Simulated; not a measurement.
# What LDA and CCSD(T) cost for C2H6MoO2

C2H6MoO2 (SMILES [CH3][Mo]([CH3])(=[O])=[O]) has 11 atoms, and is taken here as neutral and with spin multiplicity 1. A run at the CCSD(T)/def2-TZVPP level (264 basis functions) took 3.5 min, on 4 threads of an Intel Xeon Platinum 8488C (Sapphire Rapids). Every run below took under five minutes.

Neighbour distances: Mo–O 1.67 Å, Mo–C 2.10 Å, C–H 1.09 to 1.10 Å. Single points, run with an electronic-structure code. Settings: core potential. Each one ran with 4 threads of an Intel Xeon Platinum 8488C (Sapphire Rapids).

| Method | Basis | Energy (hartree) | Correlation energy (hartree) | HOMO–LUMO gap (eV) | Dipole (D) | Wall time | Notes |
| --- | --- | --- | --- | --- | --- | --- | --- |
| LDA | def2-TZVPP (264 functions) | −296.74733 | – | 3.68 | – | 1.1 s |  |
| BLYP-D4 | def2-TZVPP (264 functions) | −298.63232 | – | 3.70 | – | 1.7 s |  |
| B97M-V | def2-TZVPP (264 functions) | −298.64160 | – | 4.21 | – | 6.0 s |  |
| r²SCAN-D4 | def2-TZVPP (264 functions) | −298.60694 | – | 4.11 | 3.35 | 3.5 s | also forces |
| HSE06-D4 | def2-TZVPP (264 functions) | −298.38789 | – | 5.11 | – | 2.6 s |  |
| LC-ωPBE | def2-TZVPP (264 functions) | −298.52541 | – | 10.93 | – | 2.3 s |  |
| PBE0-D4 | def2-TZVPP (264 functions) | −298.40021 | – | 5.89 | – | 2.4 s |  |
| B2PLYP | def2-TZVPP (264 functions) | −298.42870 | – | – | – | 5.5 s | 4 frozen orbitals |
| MP2 | def2-QZVPP (489 functions) | −298.16565 | −1.56659 | – | – | 18 s | 4 frozen orbitals |
| RPA@PBE | def2-TZVPP (264 functions) | −298.62631 | −2.12482 | – | – | 5.5 s | 4 frozen orbitals |
| CCSD(T) | def2-TZVPP (264 functions) | −298.06953 | −1.48625 | – | – | 3.5 min | 4 frozen orbitals |

On like hardware and at like settings, B2PLYP/def2-TZVPP took about 5.2 times as long as LDA/def2-TZVPP, RPA@PBE/def2-TZVPP about 5.2 times and CCSD(T)/def2-TZVPP about 200 times. No ratio to LDA/def2-TZVPP is drawn for r²SCAN-D4/def2-TZVPP or MP2/def2-QZVPP, since the runs differ in settings.

The CCSD(T)/def2-TZVPP run was launched with `dft run in.yaml --threads 4 --pin off --events-out ev --progress --plain --max-ram 10444MiB`.

Times are wall-clock times, each measured once on a host shared with other jobs, which makes it rough. The program was a development build of December 2026, and later builds may differ in speed. Unless noted, its times include a search for a lower state from other starts. Results belong to these settings; their convergence is not shown here.
